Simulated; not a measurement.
How long does CCSD(T) take for CH3BFI?

CH3BFI (SMILES FBCI) has 7 atoms, and is taken here as neutral and with spin multiplicity 1. A run at the CCSD(T)/def2-TZVP level (161 basis functions) finished in 72 s, on 2 threads of an Arm Neoverse V1. Every run below took under five minutes.

Neighbour distances include: C–I 2.24 Å, B–F 1.34 Å, B–C 1.57 Å, C–H 1.10 Å. Single points, computed with an electronic-structure code. Settings: core potential. Hardware for each run: 2 threads of an Arm Neoverse V1.

Method   Basis                       Energy (hartree)  Correlation energy (hartree)  HOMO–LUMO gap (eV)  Dipole (D)  Wall time  Notes
PBE0     def2-TZVPD (200 functions)  −462.26557        –                             5.62                1.67        5.7 s      also forces
CCSD(T)  def2-TZVP (161 functions)   −461.55264        −1.02983                      –                   –           72 s       7 frozen orbitals

No cost ratio is given, since the runs differ in settings.

Another geometry was used too. Neighbour distances include: C–I 2.17 Å, B–F 1.31 Å, B–C 1.57 Å, C–H 1.08 Å. Single point, run with an electronic-structure code. Settings: def2-SVP (83 functions); no search from other starts; core potential. r²SCAN-D4 took 1.3 s on 2 threads of an Arm Neoverse V1. Result: energy −462.25892 hartree.

The CCSD(T)/def2-TZVP run was launched with:
    dft run input.yaml --threads 2 --pin off --max-ram 4350MiB --events-out events.jsonl --progress --plain --runs-dir runs

Times are wall-clock times, each measured once on a host shared with other jobs, which makes it rough. The program was a development build of December 2026, and later builds may differ in speed. Unless noted, its times include a search for a lower state from other starts. Results belong to these settings; their convergence is not shown here.
